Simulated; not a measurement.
# What HF and r²SCAN cost for Si2PH7S

Si2PH7S (SMILES P.[SiH3][SiH]=S) has 11 atoms, and is taken here as neutral and with spin multiplicity 1. A run at the r²SCAN-D4/def2-SVP level (107 basis functions) took 2.3 s, on 2 threads of an Arm Neoverse V2. Every run below took under ten seconds.

Neighbour distances: Si–S 2.00 Å, Si–Si 2.31 Å, P–H 1.38 to 1.39 Å, Si–H 1.46 to 1.47 Å. No bond of normal length joins PH3 and Si2H4S, which come within 3.03 Å. Single points, run with an electronic-structure code. Each one ran with 2 threads of an Arm Neoverse V2.

| Method | Basis | Energy (hartree) | HOMO–LUMO gap (eV) | Wall time | Notes |
| --- | --- | --- | --- | --- | --- |
| r²SCAN-D4 | def2-SVP (107 functions) | −1322.19776 | 2.48 | 2.3 s | no search from other starts |
| HF | STO-3G (43 functions) | −1305.30307 | – | 0.20 s |  |

No ratio is drawn from the two times, since the runs differ in settings.

The r²SCAN-D4/def2-SVP run was launched with `dft run input.yaml --threads 2 --pin off --max-ram 4350MiB --events-out events.jsonl --progress --plain --runs-dir runs`.

Times are wall-clock times, each measured once on a host shared with other jobs, which makes it rough. The times of the program are those of a development build of December 2026. Unless noted, its times include a search for a lower state from other starts. Results belong to these settings; their convergence is not shown here.
